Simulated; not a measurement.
How long does CCSD(T) take for GaNHSF?

GaNHSF (SMILES [F][Ga][NH][S]) has 5 atoms, and is taken here as neutral and with spin multiplicity 3, which need not be its ground state. A run at the CCSD(T)/def2-TZVP level (153 basis functions) needed 5.7 min, on 1 thread of an Intel Xeon Platinum 8488C (Sapphire Rapids).

Neighbour distances: Ga–F 1.77 Å, Ga–N 1.97 Å, N–S 1.63 Å, N–H 1.02 Å. Single points, run with an electronic-structure code. Settings: unrestricted. Each one ran with 1 thread of an Intel Xeon Platinum 8488C (Sapphire Rapids).

Method   Basis                       Energy (hartree)  Correlation energy (hartree)  Dipole (D)  Wall time  Notes
PBE0     def2-TZVPD (186 functions)  −2477.77187       –                             3.57        15 s       also forces
CCSD(T)  def2-TZVP (153 functions)   −2476.19128       −0.85067                      –           5.7 min    16 frozen orbitals

No cost ratio is given, since the runs differ in settings.

Another geometry was used too. Neighbour distances: Ga–F 1.81 Å, Ga–N 2.34 Å, N–S 1.58 Å, N–H 1.01 Å. Single point, computed with an electronic-structure code. Settings: def2-SVP (83 functions); unrestricted; no search from other starts. r²SCAN-D4 took 2.5 s on 1 thread of an Intel Xeon Platinum 8488C (Sapphire Rapids). Result: energy −2477.63299 hartree.

The CCSD(T)/def2-TZVP run was launched with:
    dft run input.yaml --threads 1 --pin off --max-ram 2610MiB --events-out events.jsonl --progress --plain --runs-dir runs

Times are wall-clock times, each measured once on a shared host, where other jobs can slow it. The times of the program are those of a development build of December 2026. Unless noted, its times include a search for a lower state from other starts. Results belong to these settings; their convergence is not shown here.
